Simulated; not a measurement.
# Timings for C2HGeN: r²SCAN, CCSD(T) and more

C2HGeN (SMILES N=C=[C]=[Ge]) has 5 atoms, and is taken here as neutral and with spin multiplicity 1. A run at the CCSD(T)/def2-TZVPP level (155 basis functions) finished in 67 s, on 1 thread of an Arm Neoverse V1. Every run below took under five minutes.

Neighbour distances: Ge–C 1.78 Å, C–N 1.22 Å, C–C 1.28 Å, N–H 1.00 Å. Single points, run with an electronic-structure code. Each run used 1 thread of an Arm Neoverse V1.
- r²SCAN-D4 (def2-SVP, 79 functions; no search from other starts): 2.0 s; energy −2208.04411 hartree
- HF (STO-3G, 34 functions): 0.22 s; energy −2180.69991 hartree

No ratio is drawn from the two times, since the runs differ in settings.

Another geometry was used too. Neighbour distances: Ge–C 1.76 Å, C–N 1.22 Å, C–C 1.30 Å, N–H 1.01 Å. Single point, run with an electronic-structure code. Settings: def2-TZVPP (155 functions). CCSD(T) (12 frozen orbitals) took 67 s on 1 thread of an Arm Neoverse V1. Result: energy −2206.85260 hartree, correlation energy −0.76697 hartree.

The CCSD(T)/def2-TZVPP run was launched with `dft run input.yaml --threads 1 --pin off --max-ram 2610MiB --events-out events.jsonl --progress --plain --runs-dir runs`.

Each time is the wall time of a single run on a shared host, where other jobs can slow it. The times of the program are those of a development build of December 2026. Unless noted, its times include a search for a lower state from other starts. The results hold for the settings shown, and need not be converged.
